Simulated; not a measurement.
# C6H8F2 at 2 levels of theory: results, times and hardware

C6H8F2 (SMILES CC(F)C1C=C(F)C1) has 16 atoms, and is taken here as neutral and with spin multiplicity 1. A run at the r²SCAN-D4/def2-SVP level (152 basis functions) took 2.3 s, on 4 threads of an Arm Neoverse V1.

Neighbour distances: C–F 1.33 to 1.38 Å, C–C 1.33 to 1.56 Å, C–H 1.07 to 1.10 Å. Single points, run with an electronic-structure code. Each run used 4 threads of an Arm Neoverse V1.
- r²SCAN-D4 (def2-SVP, 152 functions; no search from other starts): 2.3 s; energy −432.53060 hartree
- HF (STO-3G, 48 functions): 0.22 s; energy −425.11564 hartree

No ratio is drawn from the two times, since the runs differ in settings.

The r²SCAN-D4/def2-SVP run was launched with `dft run input.yaml --threads 4 --pin off --max-ram 7830MiB --events-out events.jsonl --progress --plain --runs-dir runs`.

Each time is the wall time of a single run on a host shared with other jobs, which makes it rough. The program was a development build of December 2026, and later builds may differ in speed. Unless noted, its times include a search for a lower state from other starts. Results belong to these settings; their convergence is not shown here.
